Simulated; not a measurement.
Timings for Fe2O: PBE, PBE0 and more

Fe2O has 3 atoms, and is taken here as neutral and with spin multiplicity 7, which need not be its ground state. A run at the PBE0-D4/def2-SVPD level (91 basis functions) finished in 24 s, on 4 threads of an AMD EPYC 9R45 (Zen 5). Every run below took under five minutes.

Neighbour distances: Fe–Fe 2.36 Å, Fe–O 1.74 to 1.82 Å. Single points, computed with an electronic-structure code. Settings: unrestricted. Each run used 4 threads of an AMD EPYC 9R45 (Zen 5).

Method     Basis                     Energy (hartree)  Wall time  Notes
LDA        def2-TZVPPD               −2597.26757       7.5 s
PBE-D4     def2-TZVPPD               −2602.15468       21 s
r²SCAN-D4  def2-TZVPPD               −2602.60684       47 s
B3LYP-D4   def2-TZVPPD               −2602.73215       29 s
PBE0-D4    def2-SVPD (91 functions)  −2601.68485       24 s
ωB97M-V    def2-TZVPPD               −2602.48130       77 s
B2PLYP     def2-TZVPPD               −2602.23741       78 s       11 frozen orbitals

No ratio to PBE-D4/def2-TZVPPD is drawn for the higher levels, because of different settings or searches for a lower state. ⟨S²⟩ of the unrestricted determinant reaches 13.55, against 12.00 for a pure spin state.

The PBE0-D4/def2-SVPD run was launched with:
    dft run input.yaml --threads 4 --pin off --max-ram 10240MiB --backend cpu --events-out ev --progress --plain --runs-dir out

Each time is the wall time of a single run on a shared host, where other jobs can slow it. The times of the program are those of a development build of December 2026. Unless noted, its times include a search for a lower state from other starts. Results belong to these settings; their convergence is not shown here.
